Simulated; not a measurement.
Timings for CH9FOSi3: r²SCAN, CCSD(T) and more

CH9FOSi3 (SMILES CO[SiH](F)[SiH2][SiH3]) has 15 atoms, and is taken here as neutral and with spin multiplicity 1. A run at the CCSD(T)/def2-SVP level (141 basis functions) finished in 22 s, on 2 threads of an Intel Xeon Platinum 8488C (Sapphire Rapids).

Neighbour distances include: Si–Si 2.34 to 2.35 Å, Si–F 1.63 Å, Si–O 1.66 Å, C–O 1.41 Å. Single points, run with an electronic-structure code. Hardware for each run: 2 threads of an Intel Xeon Platinum 8488C (Sapphire Rapids).

Method   Basis                       Energy (hartree)  Correlation energy (hartree)  HOMO–LUMO gap (eV)  Dipole (D)  Wall time  Notes
PBE0     def2-SVPD (210 functions)   −1086.13432       –                             7.60                1.53        7.8 s      also forces
MP2      def2-TZVPP (345 functions)  −1085.46554       −1.03205                      –                   –           13 s       18 frozen orbitals
CCSD(T)  def2-SVP (141 functions)    −1084.75536       −0.90473                      –                   –           22 s       18 frozen orbitals

No ratio to PBE0/def2-SVPD is drawn for MP2/def2-TZVPP or CCSD(T)/def2-SVP, since the runs differ in settings.

Another geometry was used too. Neighbour distances include: Si–Si 2.29 to 2.32 Å, Si–F 1.63 Å, Si–O 1.62 Å, C–O 1.40 Å. Single point, computed with an electronic-structure code. Settings: def2-SVP (141 functions); no search from other starts. r²SCAN-D4 took 1.9 s on 2 threads of an Intel Xeon Platinum 8488C (Sapphire Rapids). Result: energy −1086.51097 hartree, HOMO–LUMO gap 5.92 eV.

The CCSD(T)/def2-SVP run was launched with:
    dft run input.yaml --threads 2 --pin off --max-ram 5220MiB --events-out events.jsonl --progress --plain --runs-dir runs

Each time is the wall time of a single run on a host shared with other jobs, which makes it rough. The program was a development build of December 2026, and later builds may differ in speed. Unless noted, its times include a search for a lower state from other starts. The results hold for the settings shown, and need not be converged.
